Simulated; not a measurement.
# Timings for AlH12O6: PBE, PBE0 and more

AlH12O6 has 19 atoms, and is taken here with a charge of +3 and with spin multiplicity 3, which need not be its ground state. A run at the PBE0-D4/def2-TZVP level (295 basis functions) needed 80 s, on 4 threads of an Intel Xeon Platinum 8259CL (Cascade Lake). Every run below took under five minutes.

Neighbour distances: Al–O 1.93 Å, O–H 0.98 Å. Single points, run with an electronic-structure code. Settings: def2-TZVP (295 functions); unrestricted; no search from other starts. Each run used 4 threads of an Intel Xeon Platinum 8259CL (Cascade Lake).

| Method | Energy (hartree) | Wall time | Notes |
| --- | --- | --- | --- |
| PBE-D4 | −699.36714 | 13 s | started from an earlier run |
| r²SCAN-D4 | −699.72118 | 23 s | started from an earlier run |
| PBE0-D4 | −699.34865 | 80 s |  |

No ratio to PBE-D4 is drawn for r²SCAN-D4 or PBE0-D4, because of different settings or a start from an earlier run.

The PBE0-D4 run was launched with `dft run in.yaml --threads 4 --pin off --events-out ev --progress --plain --max-ram 8704MiB`.

Times are wall-clock times, each measured once on a host shared with other jobs, which makes it rough. The times of the program are those of a development build of December 2026. The results hold for the settings shown, and need not be converged.
